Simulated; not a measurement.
C2H2Al2B at 2 levels of theory: results, times and hardware

C2H2Al2B has 7 atoms, and is taken here with a charge of −1 and with spin multiplicity 1. A run at the r²SCAN-D4/def2-SVPD level (124 basis functions) needed 2.3 s, on 2 threads of an Arm Neoverse V1. Every run below took under ten seconds.

Neighbour distances include: Al–C 2.02 Å, Al–B 1.98 Å, C–C 1.47 Å, B–C 1.51 Å. Single points, computed with an electronic-structure code. Each run used 2 threads of an Arm Neoverse V1.

Method     Basis                      Energy (hartree)  Wall time  Notes
r²SCAN-D4  def2-SVPD (124 functions)  −586.69040        2.3 s      no search from other starts
HF         STO-3G (35 functions)      −578.00561        0.14 s

No ratio is drawn from the two times, since the runs differ in settings.

The r²SCAN-D4/def2-SVPD run was launched with:
    dft run input.yaml --threads 2 --pin off --max-ram 4350MiB --events-out events.jsonl --progress --plain --runs-dir runs

Each time is the wall time of a single run on a shared host, where other jobs can slow it. The program was a development build of December 2026, and later builds may differ in speed. Unless noted, its times include a search for a lower state from other starts. Results belong to these settings; their convergence is not shown here.
